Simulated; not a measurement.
# What PBE and r²SCAN cost for TaWSi4

The system is a crystal of composition TaWSi4. A run at the r²SCAN level (12 atoms, 10×10×2 k mesh) needed 43 s, on 1 thread of an Intel Xeon at 2.7 GHz. Every run below took under a minute.

Cell: 12 atoms, space group P4/nmm, edges of 3.252, 3.252 and 16.098 Å, angles of 90°, 14.19 Å³ per atom. Single points with forces and stress, computed with an electronic-structure code. Settings: no spin polarisation. Each one ran with 1 thread of an Intel Xeon at 2.7 GHz.

| Method | Basis | k mesh | Gap (eV) | Pressure (GPa) | Largest force (eV/Å) | Wall time |
| --- | --- | --- | --- | --- | --- | --- |
| PBE | PAW, 420 eV | 6×6×2 | none | 0.0 | 0.078 | 16 s |
| r²SCAN | PAW, 500 eV | 10×10×2 | none | −3.9 | 0.104 | 43 s |

No cost ratio is given, since the runs differ in settings.

The r²SCAN run was launched with `dft run input.yaml --threads 1 --pin off --max-ram 2560MiB --backend cpu --events-out ev --progress --plain --runs-dir out`.

Each time is the wall time of a single run on a host shared with other jobs, which makes it rough. The times of the program are those of a development build of December 2026. Results belong to these settings; their convergence is not shown here.
